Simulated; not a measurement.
# The cost of calculations on ScH3

The system is a crystal of composition ScH3. A run at the r²SCAN level (4 atoms, 12×12×12 k mesh) finished in 2.1 s, on 2 threads of an Arm Neoverse V2. Every run below took under ten seconds.

Cell: 4 atoms, space group Fm-3m, edges of 3.366 Å, angles of 60°, 6.74 Å³ per atom. Single points with forces, stress and populations, computed with an electronic-structure code. Settings: a 12×12×12 k mesh; no spin polarisation. Each one ran with 2 threads of an Arm Neoverse V2.
- LDA (plane waves to 420 eV with PAW): 0.80 s; no gap, pressure −7.0 GPa
- PBEsol (plane waves to 420 eV with PAW): 0.81 s; no gap, pressure −3.9 GPa
- r²SCAN (plane waves to 500 eV with PAW; also fields on a grid): 2.1 s; no gap, pressure −0.9 GPa

No ratio to LDA is drawn for r²SCAN, since the runs differ in settings.

The r²SCAN run was launched with `dft run input.yaml --threads 2 --pin off --max-ram 2662MiB --backend cpu --events-out ev --progress --plain --runs-dir out`.

Times are wall-clock times, each measured once on a host shared with other jobs, which makes it rough. The program was a development build of December 2026, and later builds may differ in speed. The results hold for the settings shown, and need not be converged.
